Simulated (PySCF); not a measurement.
# C5H7NO at 2 levels of theory: results, times and hardware

C5H7NO (SMILES N#CC1CCOC1) has 14 atoms, and is taken here as neutral and with spin multiplicity 1. A TDDFT calculation at the PBE0/def2-SVPD level (199 basis functions) took 31 s in PySCF, on 1 thread of an Arm Neoverse V1. Every run below took under a minute.

Neighbour distances: C–O 1.40 to 1.41 Å, C–N 1.14 Å, C–C 1.44 to 1.55 Å, C–H 1.09 to 1.10 Å. TDDFT calculation with polarisability and fields on a grid, computed with PySCF 2.14.0 (with in-house routines). Settings: def2-SVPD (199 functions); density fitting. PBE0 (6 singlets and 2 triplets) took 31 s on 1 thread of an Arm Neoverse V1. Result: lowest singlet excitation 7.05 eV, HOMO–LUMO gap 8.26 eV.

Another geometry was used too. Neighbour distances: C–O 1.40 to 1.41 Å, C–N 1.14 Å, C–C 1.44 to 1.56 Å, C–H 1.09 to 1.10 Å. NMR calculation, run with PySCF 2.14.0 (with in-house routines). Settings: pcSseg-1 (154 functions); density fitting. revPBE took 18 s on 1 thread of an Intel Xeon 6975P-C (Granite Rapids). Result: mean C shielding 113.8 ppm, mean H shielding 28.33 ppm, HOMO–LUMO gap 5.83 eV.

Times are wall-clock times, each measured once on a host shared with other jobs, which makes it rough. The results hold for the settings shown, and need not be converged.
